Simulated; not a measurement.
# The cost of calculations on CH3AlFNa

CH3AlFNa has 7 atoms, and is taken here as neutral and with spin multiplicity 1. A run at the CCSD(T)/def2-TZVPP level (178 basis functions) took 53 s, on 2 threads of an Arm Neoverse V1. Every run below took under a minute.

Neighbour distances include: Na–Al 3.11 Å, Na–F 2.29 Å, Al–C 1.87 Å, Na–C 2.46 Å. Single points, run with an electronic-structure code. Settings: def2-TZVPP (178 functions). Each run used 2 threads of an Arm Neoverse V1.
- PBE-D4: 2.3 s; energy −544.12476 hartree
- r²SCAN-D4: 4.7 s; energy −544.39321 hartree
- B3LYP-D4: 3.0 s; energy −544.56847 hartree
- PBE0-D4: 2.8 s; energy −544.15963 hartree, HOMO–LUMO gap 3.98 eV
- ωB97M-V: 11 s; energy −544.43673 hartree
- CCSD(T) (8 frozen orbitals): 53 s; energy −543.59248 hartree, correlation energy −0.74660 hartree

With matching settings and hardware, r²SCAN-D4 took about 2.1 times as long as PBE-D4, ωB97M-V about 4.9 times and CCSD(T) about 23 times.

The CCSD(T) run was launched with `dft run in.yaml --threads 2 --pin off --events-out ev --progress --plain --max-ram 4352MiB`.

Each time is the wall time of a single run on a host shared with other jobs, which makes it rough. The times of the program are those of a development build of December 2026. Unless noted, its times include a search for a lower state from other starts. Results belong to these settings; their convergence is not shown here.
